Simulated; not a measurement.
# C3H5FS: results and run times by method

C3H5FS (SMILES CC(S)=CF) has 10 atoms, and is taken here as neutral and with spin multiplicity 1. A run at the CCSD(T)/def2-TZVPP level (236 basis functions) finished in 61 s, on 4 threads of an Intel Xeon Platinum 8375C (Ice Lake).

Neighbour distances include: C–S 1.76 Å, C–F 1.34 Å, C–C 1.33 to 1.49 Å, S–H 1.35 Å. Single points, computed with an electronic-structure code. Each one ran with 4 threads of an Intel Xeon Platinum 8375C (Ice Lake).

| Method | Basis | Energy (hartree) | Correlation energy (hartree) | HOMO–LUMO gap (eV) | Dipole (D) | Wall time | Notes |
| --- | --- | --- | --- | --- | --- | --- | --- |
| LDA | def2-TZVPP (236 functions) | −612.33831 | – | 4.54 | – | 0.95 s |  |
| BLYP-D4 | def2-TZVPP (236 functions) | −615.38774 | – | 4.56 | – | 1.4 s |  |
| B97M-V | def2-TZVPP (236 functions) | −615.30364 | – | 5.15 | – | 4.9 s |  |
| r²SCAN-D4 | def2-TZVPP (236 functions) | −615.29868 | – | 5.04 | 1.08 | 2.8 s | also forces |
| HSE06-D4 | def2-TZVPP (236 functions) | −615.04732 | – | 5.99 | – | 2.1 s |  |
| PBE0-D4 | def2-TZVPP (236 functions) | −615.06605 | – | 6.77 | – | 1.9 s |  |
| r²SCAN0-D4 | def2-TZVPP (236 functions) | −615.26805 | – | 7.05 | – | 2.9 s |  |
| B2PLYP | def2-TZVPP (236 functions) | −615.14785 | – | – | – | 3.9 s | 9 frozen orbitals |
| MP2 | def2-QZVPP (448 functions) | −614.56670 | −0.99041 | – | – | 15 s | 9 frozen orbitals |
| RPA@PBE | def2-TZVPP (236 functions) | −614.98151 | −1.48402 | – | – | 3.7 s | 9 frozen orbitals |
| CCSD(T) | def2-TZVPP (236 functions) | −614.55460 | −0.99928 | – | – | 61 s | 9 frozen orbitals |

With matching settings and hardware, B2PLYP/def2-TZVPP took about 2.9 times as long as BLYP-D4/def2-TZVPP, RPA@PBE/def2-TZVPP about 2.7 times and CCSD(T)/def2-TZVPP about 45 times. No ratio to BLYP-D4/def2-TZVPP is drawn for r²SCAN-D4/def2-TZVPP or MP2/def2-QZVPP, since the runs differ in settings.

The CCSD(T)/def2-TZVPP run was launched with `dft run in.yaml --threads 4 --pin off --events-out ev --progress --plain --max-ram 10444MiB`.

Times are wall-clock times, each measured once on a host shared with other jobs, which makes it rough. The program was a development build of December 2026, and later builds may differ in speed. Unless noted, its times include a search for a lower state from other starts. The results hold for the settings shown, and need not be converged.
